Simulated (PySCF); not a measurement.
# Timings for LuN3O9: BP86, B3LYP and more

LuN3O9 has 13 atoms, and is taken here as neutral and with spin multiplicity 1. A run at the B3LYP level (201 basis functions) needed 15 s in PySCF, on 4 threads of an Arm Neoverse V2, building on an earlier run. Every run below took under a minute.

Neighbour distances: Lu–O 2.26 Å, Lu–N 2.70 Å, N–O 1.19 to 1.29 Å. Single points with forces, computed with PySCF 2.14.0. Settings: Lu lcecp-1-SVP with ECP60, O def2-SVP, N def2-SVP (201 functions); density fitting; 14 f electrons in the core, outside the multiplicity; started from an earlier run. Each one ran with 4 threads of an Arm Neoverse V2.
- BP86: 12 s; energy −880.65561 hartree, HOMO–LUMO gap 3.83 eV
- HF: 10 s; energy −875.80045 hartree, HOMO–LUMO gap 15.62 eV
- B3LYP: 15 s; energy −880.52810 hartree, HOMO–LUMO gap 6.06 eV
- TPSSh: 21 s; energy −880.52637 hartree, HOMO–LUMO gap 5.16 eV

No ratio to BP86 is drawn for B3LYP or TPSSh, because of a start from an earlier run.

The B3LYP run was launched with `OMP_NUM_THREADS=4 python run.py`.

Each time is the wall time of a single run on a host shared with other jobs, which makes it rough. The results hold for the settings shown, and need not be converged.
